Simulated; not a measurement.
# C2H5AlBClO at 2 levels of theory: results, times and hardware

C2H5AlBClO has 11 atoms, and is taken here with a charge of +1 and with spin multiplicity 2. A run at the r²SCAN0/aug-cc-pVTZ level (399 basis functions) needed 64 s, on 4 threads of an Arm Neoverse V1.

Neighbour distances include: Al–Cl 2.45 Å, B–Cl 1.93 Å, Al–C 2.00 Å, C–O 1.27 to 1.52 Å. Single points, computed with an electronic-structure code. Settings: unrestricted. Each one ran with 4 threads of an Arm Neoverse V1.

| Method | Basis | Energy (hartree) | Wall time | Notes |
| --- | --- | --- | --- | --- |
| r²SCAN0 | aug-cc-pVTZ (399 functions) | −881.44481 | 64 s |  |
| B2GP-PLYP | 6-31G* (102 functions) | −880.89416 | 12 s | 14 frozen orbitals |

No ratio is drawn from the two times, since the runs differ in settings.

The r²SCAN0/aug-cc-pVTZ run was launched with `dft run in.yaml --threads 4 --pin off --events-out ev --progress --plain --max-ram 10444MiB`.

Each time is the wall time of a single run on a host shared with other jobs, which makes it rough. The program was a development build of December 2026, and later builds may differ in speed. Unless noted, its times include a search for a lower state from other starts. The results hold for the settings shown, and need not be converged.
